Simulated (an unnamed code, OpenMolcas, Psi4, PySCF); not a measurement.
What PBE and CCSD(T) cost for CH2ClF

CH2ClF (SMILES FCCl) has 5 atoms, and is taken here as neutral and with spin multiplicity 1. A run at the CCSD(T)/aug-cc-pVDZ level (91 basis functions) took 7.5 s in the unnamed code, on 1 thread of an Arm Neoverse V2.

Neighbour distances: C–Cl 1.77 Å, C–F 1.35 Å, C–H 1.09 Å. Single points, computed with the unnamed code.

Method     Basis                       Energy (hartree)  Correlation energy (hartree)  HOMO–LUMO gap (eV)  Wall time  Hardware                   Notes
BLYP       aug-cc-pVDZ (91 functions)  −599.33309        –                             6.50                5.1 s      1 thread, Arm Neoverse V2
PBE        aug-cc-pVDZ (91 functions)  −599.03183        –                             6.63                4.5 s      1 thread, Arm Neoverse V2
r²SCAN     aug-cc-pVDZ (91 functions)  −599.26919        –                             7.43                8.4 s      1 thread, Arm Neoverse V2
HF         aug-cc-pVDZ (91 functions)  −597.98287        –                             13.30               2.0 s      1 thread, Arm Neoverse V2
CAM-B3LYP  aug-cc-pVDZ (91 functions)  −599.33392        –                             10.60               5.7 s      1 thread, Arm Neoverse V2
PBE0       aug-cc-pVDZ (91 functions)  −599.07399        –                             8.75                4.8 s      1 thread, Arm Neoverse V2
ωB97M-V    aug-cc-pVDZ (91 functions)  −599.29788        –                             11.64               38 s       1 thread, Arm Neoverse V2
PBE-QIDH   aug-cc-pVDZ (91 functions)  −598.93194        –                             –                   6.9 s      1 thread, Arm Neoverse V2  7 frozen orbitals
MP2        aug-cc-pVDZ (91 functions)  −598.48052        −0.49766                      –                   2.6 s      1 thread, Arm Neoverse V2  7 frozen orbitals
RPA@PBE    aug-cc-pVDZ (91 functions)  −598.73008        −0.77548                      –                   6.9 s      1 thread, Arm Neoverse V2  7 frozen orbitals
CCSD(T)    aug-cc-pVDZ (91 functions)  −598.52123        −0.53836                      –                   7.5 s      1 thread, Arm Neoverse V2  7 frozen orbitals
CCSDT      STO-3G (21 functions)       −591.27161        −0.10230                      –                   0.50 s     1 thread, Arm Neoverse V1  7 frozen orbitals
CCSDT(Q)   STO-3G (21 functions)       −591.27166        −0.10235                      –                   0.81 s     1 thread, Arm Neoverse V1  7 frozen orbitals
CCSDTQ     STO-3G (21 functions)       −591.27166        −0.10235                      –                   20 s       1 thread, Arm Neoverse V1  7 frozen orbitals
full CI    STO-3G (21 functions)       −591.27165        –                             –                   2.0 s      1 thread, Arm Neoverse V1  7 frozen orbitals

At the same numerical settings on the same kind of machine, PBE-QIDH/aug-cc-pVDZ took about 1.5 times as long as PBE/aug-cc-pVDZ, MP2/aug-cc-pVDZ about 0.58 times and RPA@PBE/aug-cc-pVDZ about 1.5 times. A ratio under one can come from fewer iterations or a quieter host. No ratio to PBE/aug-cc-pVDZ is drawn for some of the others, since the runs differ in hardware or settings. MP2/aug-cc-pVDZ gives 92 % of the correlation energy of CCSD(T)/aug-cc-pVDZ.

Another geometry was used too. Neighbour distances: C–Cl 1.93 Å, C–F 1.41 Å, C–H 1.09 Å. Single point, computed with PySCF 2.14.0. Settings: STO-6G (21 functions); density fitting with aug-cc-pvtz-jkfit. G₀W₀@SCAN0 result: HOMO–LUMO gap 16.43 eV.

The GW gap is that between quasiparticle levels.

Neighbour distances: C–Cl 1.77 Å, C–F 1.35 Å, C–H 1.09 Å. Single points, computed with Psi4 1.11. Settings: aug-cc-pVDZ (91 functions). Hardware for each run: 1 thread of an Intel Xeon 6975P-C (Granite Rapids).

Method      Energy (hartree)  Correlation energy (hartree)  HOMO–LUMO gap (eV)  Dipole (D)  Notes
revPBE      −599.23898        –                             6.59                1.72        also forces
r²SCAN      −599.26913        –                             7.43                1.80        also forces
HF          −597.98287        –                             13.30               2.05
CAM-B3LYP   −599.33392        –                             10.60               1.87        also forces
DSD-PBEP86  −598.79487        –                             –                   –           7 frozen orbitals; density fitting for correlation
MP2         −598.48052        −0.49766                      –                   –           7 frozen orbitals
MP3         −598.50157        −0.51870                      –                   –           7 frozen orbitals
CCSD(T)     −598.52123        −0.53836                      –                   –           7 frozen orbitals

MP2 gives 92 % of the correlation energy of CCSD(T).

The geometry is the same as just above. Single points, computed with OpenMolcas 26.06. Settings: aug-cc-pVDZ (91 functions). Each one ran with 1 thread of an Arm Neoverse V1.

Method   Energy (hartree)  Correlation energy (hartree)  HOMO–LUMO gap (eV)  Dipole (D)  Notes
PBE      −599.03183        –                             6.63                1.73        also forces
r²SCAN   −599.26917        –                             7.43                1.80        also forces
HF       −597.98287        –                             13.30               2.05        also forces
B3LYP    −599.38193        –                             8.23                1.82        also forces
B2PLYP   −599.11273        –                             –                   –           7 frozen orbitals
MP2      −598.48052        −0.49766                      –                   –           7 frozen orbitals
CCSD(T)  −598.52123        −0.53836                      –                   –           7 frozen orbitals

MP2 gives 92 % of the correlation energy of CCSD(T).

The CCSD(T)/aug-cc-pVDZ (unnamed code) run was launched with:
    dft run in.yaml --threads 1 --pin off --max-ram 3480MiB --events-out events.jsonl --progress --plain --runs-dir runs

Each time is the wall time of a single run on a host shared with other jobs, which makes it rough. The unnamed code was a development build of December 2026, and later builds may differ in speed. Unless noted, its times include a search for a lower state from other starts. Results belong to these settings; their convergence is not shown here.
